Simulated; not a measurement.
# What PBE and CCSD(T) cost for P9

P9 has 9 atoms, and is taken here with a charge of +1 and with spin multiplicity 1. A run at the CCSD(T)/def2-SVP level (162 basis functions) needed 11 s, on 4 threads of an Intel Xeon 6975P-C (Granite Rapids), building on an earlier run.

Neighbour distances: P–P 2.13 to 2.51 Å. Single points, run with an electronic-structure code. Settings: no search from other starts; started from an earlier run. Each one ran with 4 threads of an Intel Xeon 6975P-C (Granite Rapids).

| Method | Basis | Energy (hartree) | Correlation energy (hartree) | HOMO–LUMO gap (eV) | Wall time | Notes |
| --- | --- | --- | --- | --- | --- | --- |
| PBE-D4 | def2-TZVP (333 functions) | −3070.77336 | – | 1.70 | 4.5 s | also forces |
| r²SCAN-D4 | def2-TZVP (333 functions) | −3071.88581 | – | 1.87 | 7.5 s |  |
| PBE0-D4 | def2-TZVP (333 functions) | −3070.97842 | – | 3.18 | 11 s |  |
| r²SCAN0-D4 | def2-TZVP (333 functions) | −3071.81888 | – | 3.28 | 14 s |  |
| ωB97X-V | def2-TZVP (333 functions) | −3071.55048 | – | 6.87 | 22 s |  |
| B2PLYP | def2-TZVP (333 functions) | −3070.98087 | – | – | 14 s | 45 frozen orbitals |
| MP2 | def2-TZVP (333 functions) | −3067.80109 | −1.33734 | – | 10 s | 45 frozen orbitals |
| CCSD(T) | def2-SVP (162 functions) | −3066.54974 | −1.17941 | – | 11 s | 45 frozen orbitals |

No ratio to PBE-D4/def2-TZVP is drawn for the higher levels, since the runs differ in settings.

The CCSD(T)/def2-SVP run was launched with `dft run in.yaml --threads 4 --pin off --events-out ev --progress --plain --max-ram 4787MiB`.

Each time is the wall time of a single run on a host shared with other jobs, which makes it rough. The program was a development build of December 2026, and later builds may differ in speed. The results hold for the settings shown, and need not be converged.
